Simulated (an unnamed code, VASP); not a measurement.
# How long does HSE06 take for Zr2CO2?

The system is a slab of composition Zr2CO2. A run at the HSE06 level (5 atoms, 6×6×1 k mesh) finished in 92 s in the unnamed code, on 4 threads of an Arm Neoverse V1.

Cell: 5 atoms, edges of 3.301, 3.301 and 33.200 Å, angles of 90°, 90° and 120°. Single points with forces and stress, computed with the unnamed code. Settings: no spin polarisation.

| Method | Basis | k mesh | Gap (eV) | Largest force (eV/Å) | Wall time | Hardware | Notes |
| --- | --- | --- | --- | --- | --- | --- | --- |
| PBE | PAW, 420 eV | 6×6×1 | 0.97 | 0.192 | 2.8 s | 4 threads, Arm Neoverse V1 | also fields on a grid |
| r²SCAN | PAW, 500 eV | 12×12×1 | 1.25 | 0.001 | 8.7 s | 4 threads, Arm Neoverse V2 | also bands on a path |
| HSE06 | PAW, 420 eV | 6×6×1 | 1.69 | 0.205 | 92 s | 4 threads, Arm Neoverse V1 | also fields on a grid |
| PBE0 | PAW, 420 eV | 6×6×1 | 2.37 | 0.198 | 87 s | 4 threads, Arm Neoverse V2 | also bands on a path and fields on a grid |

With matching settings and hardware, HSE06 took about 33 times as long as PBE. No ratio to PBE is drawn for r²SCAN or PBE0, since the runs differ in hardware and settings. The gap is 0.72 eV wider with HSE06 than with PBE.

The cell is the same as above. Single points with forces and stress, run with VASP 6.6.1. Settings: no spin polarisation.

| Method | Basis | k mesh | Gap (eV) | Largest force (eV/Å) | Hardware | Notes |
| --- | --- | --- | --- | --- | --- | --- |
| PBE | PAW (C, O, Zr_sv), 520 eV | 6×6×1 | 0.96 | 0.213 | 1 MPI rank, AMD EPYC (Zen 5) |  |
| r²SCAN | PAW (C, O, Zr_sv), 580 eV | 12×12×1 | 1.24 | 0.024 | 1 MPI rank, AMD EPYC (Zen 5) |  |
| PBE0 | PAW (C, O, Zr_sv), 520 eV | 6×6×1 | 2.38 | 0.164 | 4 MPI ranks, Intel Xeon Platinum 8488C (Sapphire Rapids) | also fields on a grid |

The gap is 1.42 eV wider with PBE0 than with PBE.

Another structure of this composition, at the start: 5 atoms, edges of 3.307, 3.307 and 33.200 Å, angles of 90°, 90° and 120°. Relaxations of the atoms and part of the cell, run with the unnamed code. Settings: a 12×12×1 k mesh; no spin polarisation. Each one ran with 4 threads of an Arm Neoverse V2.

| Method | Basis | Gap (eV) | Wall time | Notes |
| --- | --- | --- | --- | --- |
| PBEsol | PAW, 420 eV | 0.93 | 21 s |  |
| r²SCAN | PAW, 500 eV | 1.25 | 41 s | also fields on a grid |

No cost ratio is given, since the runs differ in settings.

The HSE06 run was launched with `dft run input.yaml --threads 4 --pin off --max-ram 4608MiB --backend cpu --events-out ev --progress --plain --runs-dir out`.

Times are wall-clock times, each measured once on a shared host, where other jobs can slow it. The unnamed code was a development build of December 2026, and later builds may differ in speed. Gaps lie between the cell's highest filled and lowest empty level on the k mesh. Results belong to these settings; their convergence is not shown here.
